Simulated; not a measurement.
# Li2ZnF4: results and run times by method

The system is a crystal of composition Li2ZnF4. A run at the r²SCAN level (7 atoms, 12×12×12 k mesh) finished in 41 s, on 1 thread of an Arm Neoverse V2, building on an earlier run. Every run below took under a minute.

Cell: 7 atoms, space group R-3m, edges of 8.327 Å, angles of 22.4°, 10.52 Å³ per atom. Single points, run with an electronic-structure code. Settings: a 12×12×12 k mesh; no spin polarisation; started from an earlier run. Hardware for each run: 1 thread of an Arm Neoverse V2.

| Method | Basis | Gap (eV) | Wall time | Notes |
| --- | --- | --- | --- | --- |
| PBE-D3(BJ) | PAW, 420 eV | 3.79 | 22 s | also bands on a path |
| r²SCAN | PAW, 500 eV | 4.48 | 41 s | also analysis of states |

No cost ratio is given, since the runs differ in settings.

The r²SCAN run was launched with `dft run input.yaml --threads 1 --pin off --max-ram 2560MiB --backend cpu --events-out ev --progress --plain --runs-dir out`.

Each time is the wall time of a single run on a shared host, where other jobs can slow it. The program was a development build of December 2026, and later builds may differ in speed. Gaps are read on the k mesh, which can miss the band edges. The results hold for the settings shown, and need not be converged.
